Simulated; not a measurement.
# Li8S4: results and run times by method

Li8S4 has 12 atoms, and is taken here as neutral and with spin multiplicity 1. A run at the CCSD(T)/def2-SVP level (144 basis functions) took 38 s, on 4 threads of an Intel Xeon Platinum 8259CL (Cascade Lake), building on an earlier run.

Neighbour distances: Li–S 2.09 to 2.28 Å, Li–Li 2.50 to 3.19 Å. Single points, run with an electronic-structure code. Settings: no search from other starts; started from an earlier run. Each one ran with 4 threads of an Intel Xeon Platinum 8259CL (Cascade Lake).

| Method | Basis | Energy (hartree) | Correlation energy (hartree) | HOMO–LUMO gap (eV) | Dipole (D) | Wall time | Notes |
| --- | --- | --- | --- | --- | --- | --- | --- |
| PBE-D4 | def2-TZVP (260 functions) | −1652.63789 | – | 2.42 | 3.78 | 7.0 s | also forces |
| r²SCAN-D4 | def2-TZVP (260 functions) | −1653.36322 | – | 3.19 | – | 11 s |  |
| B3LYP-D4 | def2-TZVP (260 functions) | −1653.65560 | – | 3.46 | – | 10 s |  |
| LC-ωPBE | def2-TZVP (260 functions) | −1652.92238 | – | 7.66 | – | 8.0 s |  |
| PBE0-D4 | def2-TZVP (260 functions) | −1652.80354 | – | 3.94 | – | 9.5 s |  |
| CCSD(T) | def2-SVP (144 functions) | −1650.37920 | −0.64478 | – | – | 38 s | 20 frozen orbitals |

No ratio to PBE-D4/def2-TZVP is drawn for the higher levels, since the runs differ in settings.

The CCSD(T)/def2-SVP run was launched with `dft run in.yaml --threads 4 --pin off --events-out ev --progress --plain --max-ram 8704MiB`.

Times are wall-clock times, each measured once on a shared host, where other jobs can slow it. The program was a development build of December 2026, and later builds may differ in speed. The results hold for the settings shown, and need not be converged.
